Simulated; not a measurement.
# GeSi2H5 at 2 levels of theory: results, times and hardware

GeSi2H5 has 8 atoms, and is taken here with a charge of −1 and with spin multiplicity 1. A run at the r²SCAN-D4/def2-SVPD level (126 basis functions) finished in 1.8 s, on 2 threads of an Intel Xeon 6975P-C (Granite Rapids). Every run below took under ten seconds.

Neighbour distances: Ge–Si 2.39 Å, Si–Si 2.32 Å, Si–H 1.48 to 1.49 Å. No bond of normal length joins GeSi2H3, H and H, which come within 2.06 Å. Single points, run with an electronic-structure code. Each one ran with 2 threads of an Intel Xeon 6975P-C (Granite Rapids).

| Method | Basis | Energy (hartree) | HOMO–LUMO gap (eV) | Wall time | Notes |
| --- | --- | --- | --- | --- | --- |
| r²SCAN-D4 | def2-SVPD (126 functions) | −2658.42712 | 1.52 | 1.8 s | no search from other starts |
| HF | STO-3G (41 functions) | −2625.50064 | – | 0.18 s |  |

No cost ratio is given, since the runs differ in settings.

The r²SCAN-D4/def2-SVPD run was launched with `dft run input.yaml --threads 2 --pin off --max-ram 4350MiB --events-out events.jsonl --progress --plain --runs-dir runs`.

Times are wall-clock times, each measured once on a host shared with other jobs, which makes it rough. The program was a development build of December 2026, and later builds may differ in speed. Unless noted, its times include a search for a lower state from other starts. The results hold for the settings shown, and need not be converged.
